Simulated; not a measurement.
# CuSiHOF2 at 3 levels of theory: results, times and hardware

CuSiHOF2 has 6 atoms, and is taken here as neutral and with spin multiplicity 1. A run at the CCSD(T)/def2-SVP level (96 basis functions) needed 29 s, on 1 thread of an Arm Neoverse V1.

Neighbour distances include: Cu–Si 2.95 Å, Cu–O 1.78 Å, Si–F 1.62 Å, Si–O 1.61 Å. Single points, computed with an electronic-structure code. Each run used 1 thread of an Arm Neoverse V1.

| Method | Basis | Energy (hartree) | Correlation energy (hartree) | HOMO–LUMO gap (eV) | Dipole (D) | Wall time | Notes |
| --- | --- | --- | --- | --- | --- | --- | --- |
| PBE0 | def2-TZVPD (220 functions) | −2205.21662 | – | 4.67 | 5.19 | 22 s | also forces |
| MP2 | def2-TZVPP (213 functions) | −2204.23661 | −1.70434 | – | – | 14 s | 13 frozen orbitals |
| CCSD(T) | def2-SVP (96 functions) | −2202.85064 | −1.02140 | – | – | 29 s | 13 frozen orbitals |

No ratio to PBE0/def2-TZVPD is drawn for MP2/def2-TZVPP or CCSD(T)/def2-SVP, since the runs differ in settings.

The CCSD(T)/def2-SVP run was launched with `dft run input.yaml --threads 1 --pin off --max-ram 2610MiB --events-out events.jsonl --progress --plain --runs-dir runs`.

Each time is the wall time of a single run on a shared host, where other jobs can slow it. The program was a development build of December 2026, and later builds may differ in speed. Unless noted, its times include a search for a lower state from other starts. Results belong to these settings; their convergence is not shown here.
